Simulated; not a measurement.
CH3BCl2Ga: results and run times by method

CH3BCl2Ga (SMILES C[B](Cl)[Ga+][Cl]) has 8 atoms, and is taken here with a charge of +1 and with spin multiplicity 1. A run at the CCSD(T)/def2-SVP level (111 basis functions) took 14 s, on 2 threads of an Intel Xeon Platinum 8488C (Sapphire Rapids).

Neighbour distances include: Ga–Cl 2.10 Å, Ga–B 2.21 Å, B–Cl 1.71 Å, B–C 1.54 Å. Single points, computed with an electronic-structure code. Hardware for each run: 2 threads of an Intel Xeon Platinum 8488C (Sapphire Rapids).

Method   Basis                       Energy (hartree)  Correlation energy (hartree)  HOMO–LUMO gap (eV)  Wall time  Notes
PBE0     def2-TZVPD (247 functions)  −2909.24864       –                             5.54                15 s       also forces
MP2      def2-TZVPP (236 functions)  −2907.27781       −0.83620                      –                   9.3 s      21 frozen orbitals
CCSD(T)  def2-SVP (111 functions)    −2906.54455       −0.73561                      –                   14 s       21 frozen orbitals

No ratio to PBE0/def2-TZVPD is drawn for MP2/def2-TZVPP or CCSD(T)/def2-SVP, since the runs differ in settings.

Another geometry was used too. Neighbour distances include: Ga–Cl 2.09 Å, Ga–B 2.39 Å, B–Cl 1.61 Å, B–C 1.53 Å. Single point, run with an electronic-structure code. Settings: def2-SVP (111 functions); no search from other starts. r²SCAN-D4 took 2.1 s on 2 threads of an Intel Xeon Platinum 8488C (Sapphire Rapids). Result: energy −2909.14072 hartree, HOMO–LUMO gap 4.29 eV.

The CCSD(T)/def2-SVP run was launched with:
    dft run input.yaml --threads 2 --pin off --max-ram 4350MiB --events-out events.jsonl --progress --plain --runs-dir runs

Each time is the wall time of a single run on a shared host, where other jobs can slow it. The times of the program are those of a development build of December 2026. Unless noted, its times include a search for a lower state from other starts. The results hold for the settings shown, and need not be converged.
